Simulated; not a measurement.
# EuS: results and run times by method

The system is a crystal of composition EuS. A run at the HSE06 level (4 atoms, 4×4×4 k mesh) finished in 99 s, on 2 threads of an Intel Xeon Platinum 8488C (Sapphire Rapids), building on an earlier run. Every run below took under five minutes.

Cell: 4 atoms, space group P6_3/mmc, edges of 5.036, 5.036 and 5.943 Å, angles of 90°, 90° and 120°, 32.63 Å³ per atom. Single points with forces, stress and populations, computed with an electronic-structure code. Settings: plane waves to 420 eV with PAW; a 4×4×4 k mesh; spin-polarised. Each one ran with 2 threads of an Intel Xeon Platinum 8488C (Sapphire Rapids).

| Method | Gap (eV) | Pressure (GPa) | Net moment (μB) | Wall time | Notes |
| --- | --- | --- | --- | --- | --- |
| PBE+U | 1.50 | 0.0 | 14.00 | 87 s | U = 6 eV on Eu |
| HSE06 | 1.60 | −0.2 | 14.00 | 99 s | started from an earlier run; also fields on a grid |

No cost ratio is given, since the runs differ in settings. From PBE+U to HSE06 the gap goes from 1.50 to 1.60 eV.

The HSE06 run was launched with `dft run input.yaml --threads 2 --pin off --max-ram 2662MiB --backend cpu --events-out ev --progress --plain --runs-dir out`.

Times are wall-clock times, each measured once on a shared host, where other jobs can slow it. The program was a development build of December 2026, and later builds may differ in speed. With spin, its times can include a search for a lower state. Gaps are read on the k mesh, which can miss the band edges. Results belong to these settings; their convergence is not shown here.
